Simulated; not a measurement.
How long does CCSD(T) take for GeSi2Cl2F6?

GeSi2Cl2F6 (SMILES F[Si](F)(F)[Ge]([Cl])([Cl])[Si](F)(F)F) has 11 atoms, and is taken here as neutral and with spin multiplicity 1. A run at the CCSD(T)/def2-TZVPP level (402 basis functions) needed 44 s, on one NVIDIA H100 GPU and 4 threads of an AMD EPYC 7R13 (Zen 3). Every run below took under a minute.

Neighbour distances: Ge–Cl 2.15 Å, Ge–Si 2.38 Å, Si–F 1.57 Å. Single points, computed with an electronic-structure code. Each run used one NVIDIA H100 GPU and 4 threads of an AMD EPYC 7R13 (Zen 3).

Method      Basis                       Energy (hartree)  Correlation energy (hartree)  HOMO–LUMO gap (eV)  Dipole (D)  Wall time  Notes
LDA         def2-TZVPP (402 functions)  −4164.10442       –                             4.69                –           2.4 s
BLYP-D4     def2-TZVPP (402 functions)  −4176.34253       –                             4.85                –           2.7 s
B97M-V      def2-TZVPP (402 functions)  −4175.31500       –                             5.44                –           4.4 s
r²SCAN-D4   def2-TZVPP (402 functions)  −4175.95441       –                             5.31                0.46        3.6 s      also forces
HSE06-D4    def2-TZVPP (402 functions)  −4174.89118       –                             6.18                –           3.7 s
PBE0-D4     def2-TZVPP (402 functions)  −4174.94231       –                             6.95                –           3.6 s
r²SCAN0-D4  def2-TZVPP (402 functions)  −4175.84095       –                             7.22                –           3.6 s
B2PLYP      def2-TZVPP (402 functions)  −4175.13909       –                             –                   –           3.1 s      35 frozen orbitals
MP2         def2-QZVPP (711 functions)  −4172.63591       −2.78722                      –                   –           8.5 s      35 frozen orbitals
RPA@PBE     def2-TZVPP (402 functions)  −4173.07391       −3.50554                      –                   –           5.0 s      35 frozen orbitals
CCSD(T)     def2-TZVPP (402 functions)  −4172.16130       −2.42808                      –                   –           44 s       35 frozen orbitals

No ratio to LDA/def2-TZVPP is drawn for the higher levels, because of different settings or a GPU on a shared host.

The CCSD(T)/def2-TZVPP run was launched with:
    dft run in.yaml --threads 4 --pin off --events-out ev --progress --plain --max-ram 46080MiB --backend cuda --devices 0, --max-vram 37GiB

Times are wall-clock times, each measured once on a shared host, where other jobs can slow it. Other jobs may have used the GPU too. The program was a development build of December 2026, and later builds may differ in speed. Unless noted, its times include a search for a lower state from other starts. Results belong to these settings; their convergence is not shown here.
